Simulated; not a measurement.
Timings for BAsH: PBE, CCSD(T) and more

BAsH has 3 atoms, and is taken here as neutral and with spin multiplicity 6, which need not be its ground state. A run at the CCSD(T)/def2-QZVPP level (176 basis functions) needed 48 s, on 1 thread of an Arm Neoverse V1. Every run below took under a minute.

Neighbour distances: B–As 2.04 Å, B–H 1.20 Å. Single points, computed with an electronic-structure code. Settings: def2-QZVPP (176 functions). Hardware for each run: 1 thread of an Arm Neoverse V1.

Method   Energy (hartree)  Correlation energy (hartree)  Wall time  Notes
BLYP     −2261.12503       –                             4.7 s      unrestricted
PBE      −2260.71612       –                             4.5 s      unrestricted
B97M-V   −2260.68357       –                             20 s       unrestricted
r²SCAN   −2261.07235       –                             11 s       unrestricted
HF       −2259.30994       –                             4.8 s      unrestricted
B3LYP    −2261.13245       –                             6.5 s      unrestricted
PBE0     −2260.78705       –                             6.5 s      unrestricted
ωB97M-V  −2260.94310       –                             20 s       unrestricted
B2PLYP   −2260.64744       –                             12 s       15 frozen orbitals; unrestricted
CCSD(T)  −2259.49320       −0.18645                      48 s       15 frozen orbitals; restricted open-shell

No ratio to PBE is drawn for the higher levels, because of different settings or searches for a lower state.

The CCSD(T) run was launched with:
    dft run in.yaml --threads 1 --pin off --events-out ev --progress --plain --max-ram 2393MiB

Each time is the wall time of a single run on a host shared with other jobs, which makes it rough. The program was a development build of December 2026, and later builds may differ in speed. Unless noted, its times include a search for a lower state from other starts. Results belong to these settings; their convergence is not shown here.
